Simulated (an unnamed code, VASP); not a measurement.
What r²SCAN cost for MgTiF6

The system is a crystal of composition MgTiF6. A relaxation of cell and atoms at the r²SCAN+rVV10 level (8 atoms, 8×4×4 k mesh) needed 1.9 min in the unnamed code, on 4 threads of an Arm Neoverse V1.

Starting cell: 8 atoms, space group Amm2, edges of 2.960, 6.304 and 6.304 Å, angles of 59.9°, 90° and 90°, 12.73 Å³ per atom. Relaxation of cell and atoms, run with the unnamed code. Further output: fields on a grid. Settings: plane waves to 500 eV with PAW; an 8×4×4 k mesh; no spin polarisation. r²SCAN+rVV10 took 1.9 min on 4 threads of an Arm Neoverse V1. Result: relaxed volume 11.41 Å³/atom, gap 2.47 eV.

The cell is the same as at the start above. Single point with forces and stress, run with VASP 6.6.1. Settings: plane waves to 600 eV with PAW (F, Mg, Ti_sv); a 6×4×4 k mesh; no spin polarisation; PBEsol. Result: gap 2.09 eV, pressure 0.0 GPa, largest force 0.104 eV/Å.

The r²SCAN+rVV10 run was launched with:
    dft run input.yaml --threads 4 --pin off --max-ram 4608MiB --backend cpu --events-out ev --progress --plain --runs-dir out

Each time is the wall time of a single run on a shared host, where other jobs can slow it. The unnamed code was a development build of December 2026, and later builds may differ in speed. Gaps are read on the k mesh, which can miss the band edges. The results hold for the settings shown, and need not be converged.
